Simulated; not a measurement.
# C10H22S at 2 levels of theory: results, times and hardware

C10H22S (SMILES CCCCCCCCCCS) has 33 atoms, and is taken here as neutral and with spin multiplicity 3, which need not be its ground state. A run at the PBE0-D4/def2-TZVP level (479 basis functions) needed 58 s, on 4 threads of an Intel Xeon at 2.7 GHz.

Neighbour distances: C–S 1.83 Å, C–C 1.53 Å, S–H 1.35 Å, C–H 1.10 to 1.11 Å. Single points, computed with an electronic-structure code. Settings: def2-TZVP (479 functions); unrestricted; no search from other starts. Each one ran with 4 threads of an Intel Xeon at 2.7 GHz.

| Method | Energy (hartree) | Wall time | Notes |
| --- | --- | --- | --- |
| PBE-D4 | −791.77132 | 22 s | started from an earlier run |
| PBE0-D4 | −791.87566 | 58 s |  |

No ratio is drawn from the two times, since the runs differ in settings.

The PBE0-D4 run was launched with `dft run in.yaml --threads 4 --pin off --events-out ev --progress --plain --max-ram 6963MiB`.

Times are wall-clock times, each measured once on a shared host, where other jobs can slow it. The times of the program are those of a development build of December 2026. The results hold for the settings shown, and need not be converged.
